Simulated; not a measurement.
# Timings for BP: PBE, CCSD(T) and more

BP has 2 atoms, and is taken here with a charge of +1 and with spin multiplicity 6, which need not be its ground state. A run at the CCSD(T)/def2-QZVPP level (127 basis functions) took 2.4 s, on 4 threads of an Arm Neoverse V2. Every run below took under five minutes.

Neighbour distances: B–P 1.85 Å. Single points, computed with an electronic-structure code.

| Method | Basis | Energy (hartree) | Correlation energy (hartree) | Wall time | Hardware | Notes |
| --- | --- | --- | --- | --- | --- | --- |
| PBE | cc-pVDZ (32 functions) | −365.31528 | – | 0.54 s | 1 thread, Arm Neoverse V2 | unrestricted |
| r²SCAN | cc-pVDZ (32 functions) | −365.48559 | – | 1.5 s | 1 thread, Arm Neoverse V2 | unrestricted; also forces |
| HF | cc-pVDZ (32 functions) | −364.87159 | – | 0.15 s | 1 thread, Arm Neoverse V2 | unrestricted |
| B3LYP | cc-pVDZ (32 functions) | −365.52597 | – | 0.63 s | 1 thread, Arm Neoverse V2 | unrestricted |
| r²SCAN0 | cc-pVDZ (32 functions) | −365.48308 | – | 1.3 s | 1 thread, Arm Neoverse V2 | unrestricted |
| ωB97X-V | cc-pVDZ (32 functions) | −365.43837 | – | 1.9 s | 1 thread, Arm Neoverse V2 | unrestricted |
| B2PLYP | cc-pVDZ (32 functions) | −365.35832 | – | 0.75 s | 1 thread, Arm Neoverse V2 | 6 frozen orbitals; unrestricted |
| RPA@PBE | cc-pVDZ (32 functions) | −365.04111 | −0.18318 | 0.69 s | 1 thread, Arm Neoverse V2 | 6 frozen orbitals; unrestricted |
| SC-NEVPT2(7,7) | cc-pVDZ (32 functions) | −364.94624 | – | 0.66 s | 1 thread, Arm Neoverse V2 | frozen core; restricted open-shell; also forces |
| CCSD(T) | cc-pVDZ (32 functions) | −364.96971 | −0.09812 | 0.72 s | 1 thread, Arm Neoverse V2 | 6 frozen orbitals; unrestricted; also forces |
| CCSD(T) | def2-QZVPP (127 functions) | −365.02296 | −0.12980 | 2.4 s | 4 threads, Arm Neoverse V2 | 6 frozen orbitals; unrestricted |
| CCSDT(Q) | cc-pVDZ (32 functions) | −364.97068 | −0.09910 | 2.0 s | 1 thread, Arm Neoverse V2 | 6 frozen orbitals; unrestricted |
| full CI | cc-pVDZ (32 functions) | −364.97069 | – | 64 s | 1 thread, Arm Neoverse V2 | 6 frozen orbitals; restricted open-shell |

No ratio to PBE/cc-pVDZ is drawn for the higher levels, because of different hardware or settings or searches for a lower state. CCSDT(Q)/cc-pVDZ lies 0.97 millihartree below CCSD(T)/cc-pVDZ.

The CCSD(T)/def2-QZVPP run was launched with `dft run in.yaml --threads 4 --pin off --events-out ev --progress --plain --max-ram 9574MiB`.

Each time is the wall time of a single run on a shared host, where other jobs can slow it. The times of the program are those of a development build of December 2026. Unless noted, its times include a search for a lower state from other starts. The results hold for the settings shown, and need not be converged.
